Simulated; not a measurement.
How long does B2PLYP take for C3H6F?

C3H6F (SMILES F.[CH2]C=C) has 10 atoms, and is taken here as neutral and with spin multiplicity 2. A geometry optimisation at the B2PLYP/def2-TZVPP level (208 basis functions) needed 11 min, on 4 threads of an Intel Xeon at 2.5 GHz (Skylake/Cascade Lake).

Neighbour distances at the start: C–C 1.39 to 1.40 Å, F–H 0.94 Å, C–H 1.10 Å. No bond of normal length joins HF and C3H5, which come within 2.06 Å. Geometry optimisations, computed with an electronic-structure code. Settings: unrestricted.

Method     Basis                       Energy (hartree)  Dipole (D)  Wall time  Hardware                                                 Notes
PBE-D4     def2-SVP (86 functions)     −217.27399        2.20        20 s       4 threads, Intel Xeon at 2.5 GHz (Skylake/Cascade Lake)
r²SCAN-D4  def2-TZVPP (208 functions)  −217.68680        2.57        67 s       4 threads, Intel Xeon Platinum 8375C (Ice Lake)
HF         6-31G* (72 functions)       −216.47610        2.47        63 s       4 threads, Intel Xeon at 2.5 GHz (Skylake/Cascade Lake)
B3LYP-D4   def2-TZVPP (208 functions)  −217.81913        2.62        51 s       4 threads, Intel Xeon Platinum 8375C (Ice Lake)
PBE0-D4    def2-TZVPP (208 functions)  −217.55914        2.60        2.1 min    4 threads, Intel Xeon at 2.5 GHz (Skylake/Cascade Lake)
B2PLYP     def2-TZVPP (208 functions)  −217.63241        –           11 min     4 threads, Intel Xeon at 2.5 GHz (Skylake/Cascade Lake)  4 frozen orbitals

No ratio to PBE-D4/def2-SVP is drawn for the higher levels, since the runs differ in hardware or settings. ⟨S²⟩ of the unrestricted determinant reaches 0.96, against 0.75 for a pure spin state.

The B2PLYP/def2-TZVPP run was launched with:
    dft run input.yaml --threads 4 --pin off --max-ram 10240MiB --backend cpu --events-out ev --progress --plain --runs-dir out

Each time is the wall time of a single run on a shared host, where other jobs can slow it. The times of the program are those of a development build of December 2026. Unless noted, its times include a search for a lower state from other starts. Results belong to these settings; their convergence is not shown here.
